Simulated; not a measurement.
# Timings for C2H9FN2Si2: HF and r²SCAN

C2H9FN2Si2 has 16 atoms, and is taken here as neutral and with spin multiplicity 1. A run at the r²SCAN-D4/def2-SVP level (151 basis functions) finished in 2.1 s, on 4 threads of an Arm Neoverse V1. Every run below took under ten seconds.

Neighbour distances include: Si–Si 2.59 Å, Si–F 1.62 Å, Si–N 1.73 to 1.74 Å, Si–C 1.89 Å. Single points, run with an electronic-structure code. Each one ran with 4 threads of an Arm Neoverse V1.

| Method | Basis | Energy (hartree) | Wall time | Notes |
| --- | --- | --- | --- | --- |
| r²SCAN-D4 | def2-SVP (151 functions) | −869.52173 | 2.1 s | no search from other starts |
| HF | STO-3G (52 functions) | −856.89736 | 0.20 s |  |

No cost ratio is given, since the runs differ in settings.

The r²SCAN-D4/def2-SVP run was launched with `dft run input.yaml --threads 4 --pin off --max-ram 7830MiB --events-out events.jsonl --progress --plain --runs-dir runs`.

Each time is the wall time of a single run on a shared host, where other jobs can slow it. The program was a development build of December 2026, and later builds may differ in speed. Unless noted, its times include a search for a lower state from other starts. The results hold for the settings shown, and need not be converged.
